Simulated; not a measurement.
BGeSi2H9 at 8 levels of theory: results, times and hardware

BGeSi2H9 (SMILES [BH2][GeH2][SiH2][SiH3]) has 13 atoms, and is taken here as neutral and with spin multiplicity 1. A run at the CCSD(T)/def2-TZVPP level (289 basis functions) took 4.6 min, on 4 threads of an Arm Neoverse V1. Every run below took under five minutes.

Neighbour distances include: Ge–Si 2.40 Å, B–Ge 2.04 Å, Si–Si 2.34 Å, Ge–H 1.54 Å. Single points, computed with an electronic-structure code. Each one ran with 4 threads of an Arm Neoverse V1.

Method     Basis                       Energy (hartree)  Correlation energy (hartree)  HOMO–LUMO gap (eV)  Dipole (D)  Wall time  Notes
PBE-D4     def2-TZVPP (289 functions)  −2685.56198       –                             3.36                0.04        3.5 s      also forces
r²SCAN-D4  def2-TZVPP (289 functions)  −2686.14988       –                             3.90                0.10        6.5 s      also forces
PBE0-D4    def2-TZVPP (289 functions)  −2685.69108       –                             5.30                –           4.8 s
ωB97M-V    def2-TZVPP (289 functions)  −2686.02618       –                             9.14                0.23        17 s       also forces
ωB97X-V    def2-TZVPP (289 functions)  −2685.94836       –                             9.58                –           12 s
B2PLYP     def2-TZVPP (289 functions)  −2685.58113       –                             –                   –           8.0 s      20 frozen orbitals
MP2        def2-QZVPP (556 functions)  −2684.11836       −0.90965                      –                   –           35 s       20 frozen orbitals
CCSD(T)    def2-TZVPP (289 functions)  −2683.86309       −0.71519                      –                   –           4.6 min    20 frozen orbitals

At the same numerical settings on the same kind of machine, r²SCAN-D4/def2-TZVPP took about 1.9 times as long as PBE-D4/def2-TZVPP, and ωB97M-V/def2-TZVPP about 4.9 times. No ratio to PBE-D4/def2-TZVPP is drawn for the other higher levels, since the runs differ in settings.

The CCSD(T)/def2-TZVPP run was launched with:
    dft run in.yaml --threads 4 --pin off --events-out ev --progress --plain --max-ram 10444MiB

Times are wall-clock times, each measured once on a shared host, where other jobs can slow it. The times of the program are those of a development build of December 2026. Unless noted, its times include a search for a lower state from other starts. Results belong to these settings; their convergence is not shown here.
